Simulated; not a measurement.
# Timings for Zn36AlC3H9O36: PBE, HSE06 and more

The system is a slab of composition Zn36AlC3H9O36. A run at the HSE06-D3(BJ) level (85 atoms, 1×1×1 k mesh) took 3.6 min, on 8 threads of an Intel Xeon Platinum 8488C (Sapphire Rapids). Every run below took under five minutes.

Cell: 85 atoms, edges of 9.750, 10.414 and 22.067 Å, angles of 90°. Single points, computed with an electronic-structure code. Settings: a 1×1×1 k mesh; no spin polarisation.

| Method | Basis | Gap (eV) | Largest force (eV/Å) | Wall time | Hardware | Notes |
| --- | --- | --- | --- | --- | --- | --- |
| PBE | PAW, 420 eV | 0.75 | 1.560 | 3.4 s | 1 × NVIDIA H100 + 4 threads, AMD EPYC 7R13 (Zen 3) | also forces |
| revPBE-D3(BJ) | PAW, 420 eV | 0.80 | 1.551 | 3.8 s | 1 × NVIDIA H100 + 4 threads, AMD EPYC 7R13 (Zen 3) | also forces |
| r²SCAN | PAW, 500 eV | 1.10 | 1.889 | 6.3 s | 1 × NVIDIA H100 + 4 threads, AMD EPYC 7R13 (Zen 3) | also forces |
| HSE06-D3(BJ) | PAW, 420 eV | 2.26 | – | 3.6 min | 8 threads, Intel Xeon Platinum 8488C (Sapphire Rapids) |  |
| HSE06-D3(BJ) | PAW, 420 eV | 2.26 | – | 22 s | 1 × NVIDIA H100 + 4 threads, AMD EPYC 7R13 (Zen 3) |  |

No ratio to PBE is drawn for r²SCAN, HSE06-D3(BJ) (CPU) or HSE06-D3(BJ) (GPU), since the runs differ in hardware or settings. The gap is 1.51 eV wider with HSE06-D3(BJ) (CPU) than with PBE. The forces show that the atoms are well away from equilibrium.

The HSE06-D3(BJ) (CPU) run was launched with `dft run input.yaml --threads 8 --pin off --max-ram 15360MiB --backend cpu --events-out ev --progress --plain --runs-dir out`.

Each time is the wall time of a single run on a shared host, where other jobs can slow it. Other jobs may have used the GPU too. The program was a development build of December 2026, and later builds may differ in speed. Gaps lie between the cell's highest filled and lowest empty level on the k mesh. The results hold for the settings shown, and need not be converged.
